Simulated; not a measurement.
# The cost of calculations on C2H5ClFNSi

C2H5ClFNSi (SMILES N=C(F)C([SiH3])Cl) has 11 atoms, and is taken here as neutral and with spin multiplicity 1. A run at the CCSD(T)/def2-TZVPP level (278 basis functions) finished in 4.7 min, on 4 threads of an Arm Neoverse V2. Every run below took under five minutes.

Neighbour distances include: C–Cl 1.78 Å, Si–C 1.91 Å, C–F 1.34 Å, C–N 1.24 Å. Single points, computed with an electronic-structure code. Each run used 4 threads of an Arm Neoverse V2.

| Method | Basis | Energy (hartree) | Correlation energy (hartree) | HOMO–LUMO gap (eV) | Dipole (D) | Wall time | Notes |
| --- | --- | --- | --- | --- | --- | --- | --- |
| LDA | def2-TZVPP (278 functions) | −979.16124 | – | 5.52 | – | 1.5 s |  |
| BLYP-D4 | def2-TZVPP (278 functions) | −983.56848 | – | 5.63 | – | 2.3 s |  |
| B97M-V | def2-TZVPP (278 functions) | −983.37531 | – | 6.37 | – | 11 s |  |
| r²SCAN-D4 | def2-TZVPP (278 functions) | −983.44098 | – | 6.18 | 2.52 | 6.0 s | also forces |
| CAM-B3LYP-D4 | def2-TZVPP (278 functions) | −983.55115 | – | 10.70 | – | 4.2 s |  |
| HSE06-D4 | def2-TZVPP (278 functions) | −983.06830 | – | 7.37 | – | 4.1 s |  |
| PBE0-D4 | def2-TZVPP (278 functions) | −983.09440 | – | 8.15 | – | 3.8 s |  |
| PBE-QIDH | def2-TZVPP (278 functions) | −982.88407 | – | – | – | 7.0 s | 14 frozen orbitals |
| MP2 | def2-QZVPP (518 functions) | −982.27687 | −1.17585 | – | – | 30 s | 14 frozen orbitals |
| RPA@PBE | def2-TZVPP (278 functions) | −982.75395 | −1.76195 | – | – | 6.5 s | 14 frozen orbitals |
| CCSD(T) | def2-TZVPP (278 functions) | −982.25164 | −1.18251 | – | – | 4.7 min | 14 frozen orbitals |

On like hardware and at like settings, PBE-QIDH/def2-TZVPP took about 4.7 times as long as LDA/def2-TZVPP, RPA@PBE/def2-TZVPP about 4.3 times and CCSD(T)/def2-TZVPP about 190 times. No ratio to LDA/def2-TZVPP is drawn for r²SCAN-D4/def2-TZVPP or MP2/def2-QZVPP, since the runs differ in settings.

The CCSD(T)/def2-TZVPP run was launched with `dft run in.yaml --threads 4 --pin off --events-out ev --progress --plain --max-ram 10444MiB`.

Times are wall-clock times, each measured once on a host shared with other jobs, which makes it rough. The program was a development build of December 2026, and later builds may differ in speed. Unless noted, its times include a search for a lower state from other starts. Results belong to these settings; their convergence is not shown here.
